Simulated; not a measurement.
# The cost of calculations on SbN2H4OCl

SbN2H4OCl (SMILES NN.[O]=[Sb][Cl]) has 9 atoms, and is taken here as neutral and with spin multiplicity 1. A run at the r²SCAN-D4/def2-SVP level (106 basis functions) needed 2.2 s, on 2 threads of an Arm Neoverse V2. Every run below took under ten seconds.

Neighbour distances: Sb–Cl 2.40 Å, Sb–O 1.76 Å, N–N 1.39 Å, N–H 1.02 to 1.03 Å. No bond of normal length joins SbOCl and N2H4, which come within 1.87 Å. Single points, run with an electronic-structure code. Each run used 2 threads of an Arm Neoverse V2.
- r²SCAN-D4 (def2-SVP, 106 functions; no search from other starts; core potential): 2.2 s; energy −887.22813 hartree, HOMO–LUMO gap 2.29 eV
- HF (STO-3G, 55 functions): 0.66 s; energy −6889.48369 hartree

No ratio is drawn from the two times, since the runs differ in settings.

The r²SCAN-D4/def2-SVP run was launched with `dft run input.yaml --threads 2 --pin off --max-ram 4350MiB --events-out events.jsonl --progress --plain --runs-dir runs`.

Each time is the wall time of a single run on a host shared with other jobs, which makes it rough. The times of the program are those of a development build of December 2026. Unless noted, its times include a search for a lower state from other starts. Results belong to these settings; their convergence is not shown here.
